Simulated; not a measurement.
# CoI2: results and run times by method

CoI2 has 3 atoms, and is taken here with a charge of +1 and with spin multiplicity 1. A run at the PBE0-D4/def2-TZVP level (145 basis functions) took 22 s, on 4 threads of an Arm Neoverse N1, building on an earlier run. Every run below took under a minute.

Neighbour distances: Co–I 2.41 Å. Single points, run with an electronic-structure code. Settings: def2-TZVP (145 functions); no search from other starts; core potential; started from an earlier run. Hardware for each run: 4 threads of an Arm Neoverse N1.
- PBE-D4: 9.0 s; energy −1977.67477 hartree
- r²SCAN-D4: 22 s; energy −1978.11985 hartree, HOMO–LUMO gap 0.65 eV
- PBE0-D4: 22 s; energy −1977.66013 hartree, HOMO–LUMO gap 2.54 eV

No ratio to PBE-D4 is drawn for r²SCAN-D4 or PBE0-D4, because of a start from an earlier run.

The PBE0-D4 run was launched with `dft run in.yaml --threads 4 --pin off --events-out ev --progress --plain --max-ram 3916MiB`.

Times are wall-clock times, each measured once on a host shared with other jobs, which makes it rough. The program was a development build of December 2026, and later builds may differ in speed. Results belong to these settings; their convergence is not shown here.
